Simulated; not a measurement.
# Timings for B8P8: PBE and PBE0

B8P8 has 16 atoms, and is taken here as neutral and with spin multiplicity 3, which need not be its ground state. A run at the PBE0-D4/def2-SVP level (256 basis functions) finished in 2.3 min, on 4 threads of an Arm Neoverse V1.

Neighbour distances: B–P 1.89 to 1.97 Å, B–B 2.01 Å. Single points, run with an electronic-structure code. Settings: def2-SVP (256 functions); unrestricted; no search from other starts. Each run used 4 threads of an Arm Neoverse V1.

| Method | Energy (hartree) | Wall time | Notes |
| --- | --- | --- | --- |
| PBE-D4 | −2927.23246 | 56 s | started from an earlier run |
| PBE0-D4 | −2927.46409 | 2.3 min |  |

No cost ratio is given, since the runs differ in settings.

The PBE0-D4 run was launched with `dft run in.yaml --threads 4 --pin off --events-out ev --progress --plain --max-ram 6963MiB`.

Each time is the wall time of a single run on a shared host, where other jobs can slow it. The times of the program are those of a development build of December 2026. The results hold for the settings shown, and need not be converged.
